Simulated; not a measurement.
# What PBE and PBE0 cost for CH7NSi

CH7NSi has 10 atoms, and is taken here as neutral and with spin multiplicity 1. A geometry optimisation at the PBE0-D4/def2-SVP level (81 basis functions) took 64 s, on 1 thread of an Arm Neoverse V1.

Neighbour distances at the start: Si–N 1.72 Å, Si–H 1.54 Å, N–H 1.01 to 1.02 Å, C–H 1.10 to 1.11 Å. No bond of normal length joins SiNH3 and CH4, which come within 2.54 Å. Geometry optimisation, run with an electronic-structure code. Settings: def2-SVP (81 functions). PBE0-D4 took 64 s on 1 thread of an Arm Neoverse V1. Result: energy −386.13642 hartree, dipole 2.26 D.

Neighbour distances at the start: Si–N 1.74 Å, Si–H 1.55 Å, N–H 1.02 to 1.03 Å, C–H 1.11 Å. No bond of normal length joins SiNH3 and CH4, which come within 2.57 Å. Geometry optimisation, run with an electronic-structure code. Settings: def2-SVP (81 functions). PBE-D4 took 49 s on 1 thread of an Arm Neoverse V1. Result: energy −386.09374 hartree, dipole 2.32 D.

The PBE0-D4 run was launched with `dft run input.yaml --threads 1 --pin off --max-ram 2048MiB --backend cpu --events-out ev --progress --plain --runs-dir out`.

Each time is the wall time of a single run on a shared host, where other jobs can slow it. The times of the program are those of a development build of December 2026. Unless noted, its times include a search for a lower state from other starts. Results belong to these settings; their convergence is not shown here.
